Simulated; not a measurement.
# Timings for CH5GeO: PBE, CCSD(T) and more

CH5GeO has 8 atoms, and is taken here with a charge of +1 and with spin multiplicity 1. A run at the CCSD(T)/def2-TZVPP level (180 basis functions) took 45 s, on 2 threads of an Arm Neoverse V2.

Neighbour distances include: Ge–C 1.78 Å, C–O 1.48 Å, Ge–H 1.51 to 1.52 Å, O–H 0.97 Å. Single points, computed with an electronic-structure code. Settings: def2-TZVPP (180 functions). Each one ran with 2 threads of an Arm Neoverse V2.

| Method | Energy (hartree) | Correlation energy (hartree) | HOMO–LUMO gap (eV) | Wall time | Notes |
| --- | --- | --- | --- | --- | --- |
| PBE-D4 | −2192.56424 | – | – | 1.4 s |  |
| r²SCAN-D4 | −2192.93790 | – | – | 3.3 s |  |
| B3LYP-D4 | −2193.06814 | – | – | 2.1 s |  |
| PBE0-D4 | −2192.62128 | – | 5.61 | 2.1 s |  |
| ωB97M-V | −2192.84303 | – | – | 7.0 s |  |
| CCSD(T) | −2191.39934 | −0.70166 | – | 45 s | 11 frozen orbitals |

With matching settings and hardware, r²SCAN-D4 took about 2.3 times as long as PBE-D4, ωB97M-V about 4.8 times and CCSD(T) about 31 times.

The CCSD(T) run was launched with `dft run in.yaml --threads 2 --pin off --events-out ev --progress --plain --max-ram 4352MiB`.

Each time is the wall time of a single run on a host shared with other jobs, which makes it rough. The program was a development build of December 2026, and later builds may differ in speed. Unless noted, its times include a search for a lower state from other starts. Results belong to these settings; their convergence is not shown here.
